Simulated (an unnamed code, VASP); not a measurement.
W2Si6: results and run times by method

The system is a slab of composition W2Si6. A relaxation of the atoms at the r²SCAN level (8 atoms, 11×11×1 k mesh) finished in 2.7 min in the unnamed code, on 1 thread of an Arm Neoverse V2.

Starting cell: 8 atoms, edges of 3.229, 3.229 and 24.198 Å, angles of 90°. Relaxation of the atoms, computed with VASP 6.6.1. Settings: plane waves to 450 eV with PAW (Si, W_sv); an 11×11×1 k mesh; no spin polarisation; PBE. Result: no gap.

Another structure of this composition, at the start: 8 atoms, edges of 3.211, 3.211 and 24.129 Å, angles of 90°. Relaxation of the atoms, computed with the unnamed code. Further output: fields on a grid. Settings: plane waves to 500 eV with PAW; an 11×11×1 k mesh; no spin polarisation. r²SCAN took 2.7 min on 1 thread of an Arm Neoverse V2. Result: no gap.

The r²SCAN run was launched with:
    dft run input.yaml --threads 1 --pin off --max-ram 2560MiB --backend cpu --events-out ev --progress --plain --runs-dir out

Times are wall-clock times, each measured once on a host shared with other jobs, which makes it rough. The times of the unnamed code are those of a development build of December 2026. Results belong to these settings; their convergence is not shown here.
